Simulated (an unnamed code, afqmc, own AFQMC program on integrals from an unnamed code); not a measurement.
# The cost of calculations on MoH2O2ClF2

MoH2O2ClF2 has 8 atoms, and is taken here as neutral and with spin multiplicity 2. A run at the CCSD(T)/def2-TZVPP level (250 basis functions) took 44 s in the unnamed code, on one NVIDIA H100 GPU and 1 thread of an AMD EPYC 7R13 (Zen 3).

Neighbour distances: Mo–Cl 2.23 Å, Mo–F 1.87 to 1.88 Å, Mo–O 1.85 to 1.86 Å, O–H 0.97 Å. Single points, run with the unnamed code. Settings: unrestricted; core potential. Each run used one NVIDIA H100 GPU and 1 thread of an AMD EPYC 7R13 (Zen 3).

| Method | Basis | Energy (hartree) | Correlation energy (hartree) | Wall time | Notes |
| --- | --- | --- | --- | --- | --- |
| PBE | def2-TZVP (213 functions) | −879.62562 | – | 6.0 s |  |
| r²SCAN | def2-TZVP (213 functions) | −879.98042 | – | 8.0 s |  |
| B3LYP | def2-TZVP (213 functions) | −880.14380 | – | 3.7 s |  |
| PBE0 | def2-TZVP (213 functions) | −879.58688 | – | 6.0 s |  |
| ωB97M-V | def2-TZVP (213 functions) | −879.88729 | – | 18 s |  |
| B2PLYP | def2-TZVP (213 functions) | −879.59167 | – | 15 s | 13 frozen orbitals |
| MP2 | def2-QZVPP (439 functions) | −878.70403 | −1.55593 | 13 s | 13 frozen orbitals |
| CCSD(T) | def2-TZVPP (250 functions) | −878.60345 | −1.49074 | 44 s | 13 frozen orbitals |

No ratio to PBE/def2-TZVP is drawn for the higher levels, because of different settings or searches for a lower state.

The geometry is the same as above. Single point, run with afqmc (an in-house AFQMC program). Settings: def2-SVP (115 functions); unrestricted; 41 correlated electrons; integrals made beforehand. AFQMC/CISD (phaseless, with the CISD trial state; statistical error 1.06 millihartree) result: energy −877.62332 hartree.

The CCSD(T)/def2-TZVPP run was launched with `dft run in.yaml --threads 1 --pin off --events-out ev --progress --plain --max-ram 24576MiB --backend cuda --devices 0, --max-vram 18GiB`.

Each time is the wall time of a single run on a host shared with other jobs, which makes it rough. Other jobs may have used the GPU too. The times of the unnamed code are those of a development build of December 2026. Unless noted, its times include a search for a lower state from other starts. The results hold for the settings shown, and need not be converged.
